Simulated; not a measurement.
# The cost of calculations on C12H22O4

C12H22O4 (SMILES CCC(C)(CC(C)(C)C(=O)OC)C(=O)OC) has 38 atoms, and is taken here as neutral and with spin multiplicity 3, which need not be its ground state. A run at the PBE0-D4/def2-TZVP level (628 basis functions) needed 7.5 s, on one NVIDIA H100 GPU and 2 threads of an AMD EPYC 7R13 (Zen 3). Every run below took under a minute.

Neighbour distances: C–O 1.22 to 1.43 Å, C–C 1.53 to 1.57 Å, C–H 1.10 to 1.11 Å. Single points, run with an electronic-structure code. Settings: unrestricted; no search from other starts. Each one ran with one NVIDIA H100 GPU and 2 threads of an AMD EPYC 7R13 (Zen 3).
- PBE-D4 (def2-TZVP, 628 functions; density fitting; started from an earlier run): 11 s; energy −770.63656 hartree
- CAM-B3LYP-D3(BJ)-ATM (STO-3G, 102 functions; also forces): 3.6 s; energy −761.04891 hartree, dipole 0.42 D
- PBE0-D4 (def2-TZVP, 628 functions; density fitting): 7.5 s; energy −770.69104 hartree

No ratio to PBE-D4/def2-TZVP is drawn for CAM-B3LYP-D3(BJ)-ATM/STO-3G or PBE0-D4/def2-TZVP, since the runs differ in settings.

The PBE0-D4/def2-TZVP run was launched with `dft run in.yaml --threads 2 --pin off --events-out ev --progress --plain --max-ram 22528MiB --backend cuda --devices 0, --max-vram 18GiB`.

Each time is the wall time of a single run on a host shared with other jobs, which makes it rough. Other jobs may have used the GPU too. The program was a development build of December 2026, and later builds may differ in speed. The results hold for the settings shown, and need not be converged.
